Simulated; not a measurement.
# How long does HSE06 take for CH13InNSbSi3?

CH13InNSbSi3 has 20 atoms, and is taken here as neutral and with spin multiplicity 3, which need not be its ground state. A run at the HSE06/def2-mTZVPP level (261 basis functions) took 65 s, on 4 threads of an AMD EPYC 7R13 (Zen 3). Every run below took under five minutes.

Neighbour distances include: In–Sb 2.81 Å, In–Si 2.58 Å, C–Sb 2.21 Å, In–N 2.51 Å. Single point, run with an electronic-structure code. Settings: def2-SVP (199 functions); unrestricted; core potential. LC-ωPBE took 48 s on 4 threads of an AMD EPYC 7R13 (Zen 3). Result: energy −1398.78474 hartree.

A busy host probably lengthened the run of LC-ωPBE.

Another geometry was used too. Neighbour distances include: In–Sb 2.92 Å, In–Si 2.33 Å, C–Sb 1.83 Å, Si–N 1.54 to 1.87 Å. No bond of normal length joins CH6InSbSi, Si2NH5, H and H, which come within 1.47 Å. The geometry need not be a minimum. Single point with forces, run with an electronic-structure code. Settings: def2-mTZVPP (261 functions); unrestricted; core potential. HSE06 took 65 s on 4 threads of an AMD EPYC 7R13 (Zen 3). Result: energy −1398.54806 hartree, dipole 2.75 D.

The HSE06/def2-mTZVPP run was launched with `dft run in.yaml --threads 4 --pin off --events-out ev --progress --plain --max-ram 46080MiB --backend cpu`.

Each time is the wall time of a single run on a host shared with other jobs, which makes it rough. The times of the program are those of a development build of December 2026. Unless noted, its times include a search for a lower state from other starts. The results hold for the settings shown, and need not be converged.
